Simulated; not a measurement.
# SnSiNH4Cl at 2 levels of theory: results, times and hardware

SnSiNH4Cl (SMILES N[Si](Cl)=[SnH2]) has 8 atoms, and is taken here as neutral and with spin multiplicity 1. A run at the r²SCAN-D4/def2-SVP level (96 basis functions) finished in 4.2 s, on 1 thread of an Arm Neoverse V1. Every run below took under ten seconds.

Neighbour distances include: Sn–Si 2.58 Å, Si–Cl 2.02 Å, Si–N 1.70 Å, Sn–H 1.80 to 1.81 Å. Single points, computed with an electronic-structure code. Hardware for each run: 1 thread of an Arm Neoverse V1.

| Method | Basis | Energy (hartree) | HOMO–LUMO gap (eV) | Wall time | Notes |
| --- | --- | --- | --- | --- | --- |
| r²SCAN-D4 | def2-SVP (96 functions) | −1020.90049 | 2.95 | 4.2 s | no search from other starts; core potential |
| HF | STO-3G (54 functions) | −6759.53942 | – | 0.93 s |  |

No ratio is drawn from the two times, since the runs differ in settings.

The r²SCAN-D4/def2-SVP run was launched with `dft run input.yaml --threads 1 --pin off --max-ram 2610MiB --events-out events.jsonl --progress --plain --runs-dir runs`.

Times are wall-clock times, each measured once on a host shared with other jobs, which makes it rough. The program was a development build of December 2026, and later builds may differ in speed. Unless noted, its times include a search for a lower state from other starts. Results belong to these settings; their convergence is not shown here.
